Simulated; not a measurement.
# Nb2P5 at 3 levels of theory: results, times and hardware

The system is a periodic cell of composition Nb2P5. A relaxation of cell and atoms at the r²SCAN level (28 atoms, 2×10×6 k mesh) needed 13 min, on 8 threads of an Intel Xeon at 2.5 GHz (Skylake/Cascade Lake).

Starting cell: 28 atoms, space group Pnma, edges of 16.823, 3.358 and 7.938 Å, angles of 90°, 16.02 Å³ per atom. Relaxations of cell and atoms, run with an electronic-structure code. Settings: a 2×10×6 k mesh; no spin polarisation. Each run used 8 threads of an Intel Xeon at 2.5 GHz (Skylake/Cascade Lake).
- LDA (plane waves to 420 eV with PAW): 6.5 min; relaxed volume 15.28 Å³/atom, no gap
- PBE-D3(BJ) (plane waves to 420 eV with PAW): 6.3 min; relaxed volume 15.40 Å³/atom, no gap
- r²SCAN (plane waves to 500 eV with PAW): 13 min; relaxed volume 16.02 Å³/atom, no gap

No ratio to PBE-D3(BJ) is drawn for r²SCAN, since the runs differ in settings.

The r²SCAN run was launched with `dft run input.yaml --threads 8 --pin off --max-ram 22528MiB --backend cpu --events-out ev --progress --plain --runs-dir out`.

Each time is the wall time of a single run on a shared host, where other jobs can slow it. The times of the program are those of a development build of December 2026. Results belong to these settings; their convergence is not shown here.
